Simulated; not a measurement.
Ga32P31 at 2 levels of theory: results, times and hardware

The system is a supercell of composition Ga32P31 with a charge of −2 per cell. A run at the HSE06 level (63 atoms, 1×1×1 shifted k mesh) finished in 66 s, on one NVIDIA GB300 GPU and 8 threads of an Arm Neoverse V2.

Cell: 63 atoms, edges of 10.877 Å, angles of 90°, 20.43 Å³ per atom. Single point with forces, populations and analysis of states, run with an electronic-structure code. Settings: plane waves to 420 eV with PAW; a 1×1×1 shifted k mesh; spin-polarised; symmetry off. HSE06 took 66 s on one NVIDIA GB300 GPU and 8 threads of an Arm Neoverse V2. Result: largest force 0.186 eV/Å.

At one k point in this cell, the results of HSE06 may be off.

Starting cell: 63 atoms, edges of 10.877 Å, angles of 90°, 20.43 Å³ per atom. Its atoms' positions may differ from those above. Relaxation of the atoms, computed with an electronic-structure code. Further output: populations. Settings: plane waves to 420 eV with PAW; a 1×1×1 shifted k mesh; spin-polarised; symmetry off. PBEsol took 16 s on one NVIDIA GB300 GPU and 8 threads of an Arm Neoverse V2. Result: gap 0.21 eV, net moment 1.00 μB.

The HSE06 run was launched with:
    dft run in.yaml --threads 8 --pin off --max-ram 118750MiB --runs-dir r --events-out ev --progress --plain --backend cuda --devices 0,

Times are wall-clock times, each measured once on a shared host, where other jobs can slow it. Other jobs may have used the GPU too. The program was a development build of December 2026, and later builds may differ in speed. With spin, its times can include a search for a lower state. Gaps lie between the cell's highest filled and lowest empty level on the k mesh. Results belong to these settings; their convergence is not shown here.
